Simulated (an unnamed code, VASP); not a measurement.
# In2SbN at 3 levels of theory: results, times and hardware

The system is a crystal of composition In2SbN. A run at the HSE06 level (4 atoms, 4×4×2 k mesh) took 33 min in VASP, with 1 MPI rank on an AMD EPYC (Zen 5).

Cell: 4 atoms, space group P-4m2, edges of 3.853, 3.853 and 6.459 Å, angles of 90°, 23.98 Å³ per atom. Single points with forces and stress, run with VASP 6.6.1. Settings: no spin polarisation. Each run used 1 MPI rank on an AMD EPYC (Zen 5).

| Method | Basis | k mesh | Gap (eV) | Pressure (GPa) | Largest force (eV/Å) | Wall time | Notes |
| --- | --- | --- | --- | --- | --- | --- | --- |
| PBE | PAW (In_d, N, Sb), 600 eV | 6×6×4 | none | 2.2 | 0.019 | 57 s |  |
| r²SCAN | PAW (In_d, N, Sb), 660 eV | 4×4×2 | none | −0.4 | 0.066 | 2.5 min |  |
| HSE06 | PAW (In_d, N, Sb), 520 eV | 4×4×2 | none | −1.3 | 0.049 | 33 min | also fields on a grid |

No ratio to PBE is drawn for r²SCAN or HSE06, since the runs differ in settings. The times of r²SCAN and HSE06 include a first step with PBE, which took 36 s and 21 s.

The cell is the same as above. Single points with forces and stress, run with the unnamed code. Settings: no spin polarisation.

| Method | Basis | k mesh | Gap (eV) | Pressure (GPa) | Largest force (eV/Å) | Hardware | Notes |
| --- | --- | --- | --- | --- | --- | --- | --- |
| PBE | PAW, 420 eV | 6×6×4 | none | 2.1 | 0.035 | 2 threads, Arm Neoverse N1 | also bands on a path |
| r²SCAN | PAW, 500 eV | 6×6×4 | none | 0.0 | 0.000 | 2 threads, Arm Neoverse N1 | also bands on a path and fields on a grid |
| HSE06 | PAW, 420 eV | 4×4×2 | none | −1.1 | 0.087 | 4 threads, Arm Neoverse N1 | also fields on a grid |

No ratio to PBE is drawn for r²SCAN or HSE06, since the runs differ in hardware or settings.

Starting cell: 8 atoms, space group P-4m2, edges of 4.091, 4.091 and 11.814 Å, angles of 90°, 24.71 Å³ per atom. Relaxation of cell and atoms, computed with the unnamed code. Further output: fields on a grid. Settings: plane waves to 500 eV with PAW; a 6×6×2 k mesh; no spin polarisation; r²SCAN on 4 threads of an Arm Neoverse V2. Result: relaxed volume 23.65 Å³/atom, no gap.

Each step of the HSE06 (VASP) run was launched with `mpirun -np 1 vasp_std > vasp.out`.

Each time is the wall time of a single run on a shared host, where other jobs can slow it. The 4×4×2 mesh is coarse, and a denser one would cost more. Results belong to these settings; their convergence is not shown here.
